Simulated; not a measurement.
# What PBE and RPA@PBE cost for Zn2Br3

Zn2Br3 has 5 atoms, and is taken here as neutral and with spin multiplicity 2. A run at the RPA@PBE/def2-TZVP level (240 basis functions) finished in 17 s, on 4 threads of an Arm Neoverse V1, building on an earlier run. Every run below took under a minute.

Neighbour distances: Zn–Br 2.37 to 2.84 Å, Zn–Zn 2.61 Å. Single points, run with an electronic-structure code. Settings: unrestricted; no search from other starts. Each run used 4 threads of an Arm Neoverse V1.

| Method | Basis | Energy (hartree) | Correlation energy (hartree) | Dipole (D) | Wall time | Notes |
| --- | --- | --- | --- | --- | --- | --- |
| LDA | def2-TZVP (240 functions) | −11264.96434 | – | – | 4.3 s | started from an earlier run |
| PBE-D4 | def2-TZVP (240 functions) | −11279.72480 | – | 0.36 | 9.5 s | started from an earlier run; also forces |
| r²SCAN-D4 | def2-TZVP (240 functions) | −11281.34722 | – | – | 22 s | started from an earlier run |
| HF | STO-3G (90 functions) | −11148.98251 | – | – | 35 s |  |
| PBE0-D4 | def2-TZVP (240 functions) | −11280.03234 | – | – | 20 s | started from an earlier run |
| PBE-QIDH | def2-TZVP (240 functions) | −11278.54753 | – | – | 30 s | 45 frozen orbitals; started from an earlier run |
| MP2 | def2-TZVP (240 functions) | −11274.66502 | −1.63471 | – | 20 s | 45 frozen orbitals; started from an earlier run |
| RPA@PBE | def2-TZVP (240 functions) | −11275.12913 | −2.23164 | – | 17 s | 45 frozen orbitals; started from an earlier run |

No ratio to PBE-D4/def2-TZVP is drawn for the higher levels, since the runs differ in settings. ⟨S²⟩ of the unrestricted determinant reaches 3.66, against 0.75 for a pure spin state.

The RPA@PBE/def2-TZVP run was launched with `dft run in.yaml --threads 4 --pin off --events-out ev --progress --plain --max-ram 4787MiB`.

Times are wall-clock times, each measured once on a shared host, where other jobs can slow it. The times of the program are those of a development build of December 2026. Results belong to these settings; their convergence is not shown here.
